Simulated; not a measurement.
# What r²SCAN and CCSD(T) cost for C2H5K

C2H5K has 8 atoms, and is taken here as neutral and with spin multiplicity 1. A run at the CCSD(T)/def2-TZVPP level (165 basis functions) needed 41 s, on 2 threads of an Intel Xeon at 2.5 GHz (Skylake/Cascade Lake). Every run below took under a minute.

Neighbour distances: K–C 3.30 to 3.46 Å, C–C 1.33 Å, K–H 2.30 Å, C–H 1.09 to 1.10 Å. Single points, computed with an electronic-structure code. Hardware for each run: 2 threads of an Intel Xeon at 2.5 GHz (Skylake/Cascade Lake).

| Method | Basis | Energy (hartree) | Correlation energy (hartree) | HOMO–LUMO gap (eV) | Dipole (D) | Wall time | Notes |
| --- | --- | --- | --- | --- | --- | --- | --- |
| PBE0 | def2-TZVPD (155 functions) | −678.81983 | – | 3.14 | 7.75 | 6.0 s | also forces |
| CCSD(T) | def2-TZVPP (165 functions) | −678.33462 | −0.58180 | – | – | 41 s | 7 frozen orbitals |

No ratio is drawn from the two times, since the runs differ in settings.

Another geometry was used too. Neighbour distances: K–C 3.18 to 3.19 Å, C–C 1.32 Å, K–H 1.81 Å, C–H 1.08 Å. Single point, computed with an electronic-structure code. Settings: def2-SVP (77 functions); no search from other starts. r²SCAN-D4 took 2.8 s on 2 threads of an Intel Xeon at 2.5 GHz (Skylake/Cascade Lake). Result: energy −678.80628 hartree.

The CCSD(T)/def2-TZVPP run was launched with `dft run input.yaml --threads 2 --pin off --max-ram 4350MiB --events-out events.jsonl --progress --plain --runs-dir runs`.

Each time is the wall time of a single run on a shared host, where other jobs can slow it. The times of the program are those of a development build of December 2026. Unless noted, its times include a search for a lower state from other starts. Results belong to these settings; their convergence is not shown here.
